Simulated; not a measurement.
# C3H4BrNOSi at 3 levels of theory: results, times and hardware

C3H4BrNOSi (SMILES [SiH3]c1ocnc1Br) has 11 atoms, and is taken here as neutral and with spin multiplicity 1. A run at the CCSD(T)/def2-SVP level (140 basis functions) needed 17 s, on 2 threads of an Intel Xeon 6975P-C (Granite Rapids). Every run below took under a minute.

Neighbour distances include: C–Br 1.88 Å, Si–C 1.88 Å, C–O 1.36 to 1.39 Å, C–N 1.31 to 1.37 Å. Single points, run with an electronic-structure code. Each run used 2 threads of an Intel Xeon 6975P-C (Granite Rapids).

| Method | Basis | Energy (hartree) | Correlation energy (hartree) | Wall time | Notes |
| --- | --- | --- | --- | --- | --- |
| MP2 | def2-TZVPP (301 functions) | −3107.95842 | −1.29855 | 11 s | 19 frozen orbitals |
| CCSD(T) | def2-SVP (140 functions) | −3107.09268 | −1.13504 | 17 s | 19 frozen orbitals |

No cost ratio is given, since the runs differ in settings.

Another geometry was used too. Neighbour distances include: C–Br 1.86 Å, Si–C 1.88 Å, C–O 1.33 to 1.36 Å, C–N 1.29 to 1.36 Å. Single point, run with an electronic-structure code. Settings: def2-SVP (140 functions); no search from other starts. r²SCAN-D4 took 2.5 s on 2 threads of an Intel Xeon 6975P-C (Granite Rapids). Result: energy −3109.56922 hartree, HOMO–LUMO gap 4.75 eV.

The CCSD(T)/def2-SVP run was launched with `dft run input.yaml --threads 2 --pin off --max-ram 5220MiB --events-out events.jsonl --progress --plain --runs-dir runs`.

Each time is the wall time of a single run on a shared host, where other jobs can slow it. The program was a development build of December 2026, and later builds may differ in speed. Unless noted, its times include a search for a lower state from other starts. Results belong to these settings; their convergence is not shown here.
